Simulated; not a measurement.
# How long does r²SCAN take for SnGe5Se6?

The system is a crystal of composition SnGe5Se6. A run at the r²SCAN level (12 atoms, 12×12×2 k mesh) needed 20 min, on 1 thread of an Intel Xeon at 2.5 GHz (Skylake/Cascade Lake).

Cell: 12 atoms, space group P-3m1, edges of 4.046, 4.046 and 19.897 Å, angles of 90°, 90° and 120°, 23.51 Å³ per atom. Single points, computed with an electronic-structure code. Settings: a 12×12×2 k mesh; no spin polarisation. Hardware for each run: 1 thread of an Intel Xeon at 2.5 GHz (Skylake/Cascade Lake).
- PBE (plane waves to 420 eV with PAW; started from an earlier run; also analysis of states): 2.3 min; gap 0.13 eV
- r²SCAN (plane waves to 500 eV with PAW; also forces, stress, bands on a path, DOS, populations and fields on a grid): 20 min; no gap, pressure −1.3 GPa, largest force 0.039 eV/Å

No ratio is drawn from the two times, since the runs differ in settings.

The r²SCAN run was launched with `dft run input.yaml --threads 1 --pin off --max-ram 2560MiB --backend cpu --events-out ev --progress --plain --runs-dir out`.

Each time is the wall time of a single run on a host shared with other jobs, which makes it rough. The program was a development build of December 2026, and later builds may differ in speed. Gaps are read on the k mesh, which can miss the band edges. The results hold for the settings shown, and need not be converged.
